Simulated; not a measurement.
# What r²SCAN and CCSD(T) cost for C4H3BrN2O

C4H3BrN2O (SMILES O=Cc1c[nH]c(Br)n1) has 11 atoms, and is taken here as neutral and with spin multiplicity 1. A run at the CCSD(T)/def2-SVP level (145 basis functions) took 78 s, on 2 threads of an Arm Neoverse V2. Every run below took under five minutes.

Neighbour distances include: C–Br 1.88 Å, C–O 1.22 Å, C–N 1.31 to 1.39 Å, C–C 1.40 to 1.47 Å. Single points, computed with an electronic-structure code. Each one ran with 2 threads of an Arm Neoverse V2.

| Method | Basis | Energy (hartree) | Correlation energy (hartree) | Wall time | Notes |
| --- | --- | --- | --- | --- | --- |
| MP2 | def2-TZVPP (307 functions) | −2911.02650 | −1.52701 | 18 s | 16 frozen orbitals |
| CCSD(T) | def2-SVP (145 functions) | −2910.11765 | −1.31999 | 78 s | 16 frozen orbitals |

No ratio is drawn from the two times, since the runs differ in settings.

Another geometry was used too. Neighbour distances include: C–Br 1.86 Å, C–O 1.20 Å, C–N 1.29 to 1.37 Å, C–C 1.38 to 1.45 Å. Single point, computed with an electronic-structure code. Settings: def2-SVP (145 functions); no search from other starts. r²SCAN-D4 took 3.6 s on 2 threads of an Arm Neoverse V2. Result: energy −2912.35152 hartree, HOMO–LUMO gap 3.79 eV.

The CCSD(T)/def2-SVP run was launched with `dft run input.yaml --threads 2 --pin off --max-ram 5220MiB --events-out events.jsonl --progress --plain --runs-dir runs`.

Each time is the wall time of a single run on a host shared with other jobs, which makes it rough. The times of the program are those of a development build of December 2026. Unless noted, its times include a search for a lower state from other starts. The results hold for the settings shown, and need not be converged.
